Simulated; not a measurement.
# AlNH3O at 2 levels of theory: results, times and hardware

AlNH3O (SMILES [NH]1[O][AlH2-]1) has 6 atoms, and is taken here with a charge of −1 and with spin multiplicity 1. A run at the r²SCAN-D4/def2-SVPD level (91 basis functions) needed 0.90 s, on 1 thread of an Intel Xeon 6975P-C (Granite Rapids). Every run below took under ten seconds.

Neighbour distances include: Al–O 1.71 Å, Al–N 1.80 Å, N–O 1.54 Å, Al–H 1.58 Å. Single points, run with an electronic-structure code. Each one ran with 1 thread of an Intel Xeon 6975P-C (Granite Rapids).

| Method | Basis | Energy (hartree) | HOMO–LUMO gap (eV) | Wall time | Notes |
| --- | --- | --- | --- | --- | --- |
| r²SCAN-D4 | def2-SVPD (91 functions) | −373.94031 | 3.47 | 0.90 s | no search from other starts |
| HF | STO-3G (22 functions) | −368.15538 | – | 0.10 s |  |

No cost ratio is given, since the runs differ in settings. The highest filled level lies above zero in at least one run, where the extra charge is then held only by the finite basis.

The r²SCAN-D4/def2-SVPD run was launched with `dft run input.yaml --threads 1 --pin off --max-ram 2610MiB --events-out events.jsonl --progress --plain --runs-dir runs`.

Each time is the wall time of a single run on a shared host, where other jobs can slow it. The times of the program are those of a development build of December 2026. Unless noted, its times include a search for a lower state from other starts. The results hold for the settings shown, and need not be converged.
